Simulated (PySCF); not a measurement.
# How long does PBE0 take for C6H7FO?

C6H7FO (SMILES C=CC1=CCOC1F) has 15 atoms, and is taken here as neutral and with spin multiplicity 1. An NMR calculation at the PBE0/6-311G** level (186 basis functions) took 14 s in PySCF, on 1 thread of an Intel Xeon Platinum 8488C (Sapphire Rapids).

Neighbour distances: C–F 1.40 Å, C–O 1.37 to 1.43 Å, C–C 1.33 to 1.51 Å, C–H 1.07 to 1.10 Å. NMR calculations, run with PySCF 2.14.0 (with in-house routines). Settings: density fitting. Each one ran with 1 thread of an Intel Xeon Platinum 8488C (Sapphire Rapids).

| Method | Basis | Mean C shielding (ppm) | Mean H shielding (ppm) | HOMO–LUMO gap (eV) | Wall time | Notes |
| --- | --- | --- | --- | --- | --- | --- |
| revPBE | pcSseg-1 (171 functions) | 59.9 | 25.79 | 3.97 | 33 s | also field gradients and a triplet excitation |
| PBE0 | 6-311G** (186 functions) | 67.1 | 26.12 | 5.89 | 14 s |  |

No cost ratio is given, since the runs differ in settings.

Each time is the wall time of a single run on a host shared with other jobs, which makes it rough. The results hold for the settings shown, and need not be converged.
